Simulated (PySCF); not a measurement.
# How long does B3LYP take for C11H21NO2?

C11H21NO2 (SMILES CCOC(=O)C=C(C)NCCC(C)C) has 35 atoms, and is taken here as neutral and with spin multiplicity 1. An NMR calculation at the B3LYP/pcSseg-1 level (343 basis functions) finished in 3.3 min in PySCF, on 1 thread of an Intel Xeon at 2.3 GHz. Every run below took under five minutes.

Neighbour distances include: C–O 1.23 to 1.42 Å, C–N 1.34 to 1.44 Å, C–C 1.37 to 1.53 Å, N–H 1.02 Å. NMR calculations, run with PySCF 2.14.0 (with in-house routines). Settings: pcSseg-1 (343 functions); density fitting. Hardware for each run: 1 thread of an Intel Xeon at 2.3 GHz.

| Method | Mean C shielding (ppm) | Mean H shielding (ppm) | HOMO–LUMO gap (eV) | Wall time | Notes |
| --- | --- | --- | --- | --- | --- |
| PBE | 120.4 | 29.27 | 3.64 | 4.3 min |  |
| B3LYP | 118.5 | 29.49 | 5.20 | 3.3 min |  |
| PBE0 | 124.6 | 29.38 | 5.60 | 4.2 min | also fields on a grid |

At the same numerical settings on the same kind of machine, B3LYP took about 0.76 times as long as PBE. A ratio under one can come from fewer iterations or a quieter host. No ratio to PBE is drawn for PBE0, since the runs differ in settings.

Each time is the wall time of a single run on a shared host, where other jobs can slow it. The results hold for the settings shown, and need not be converged.
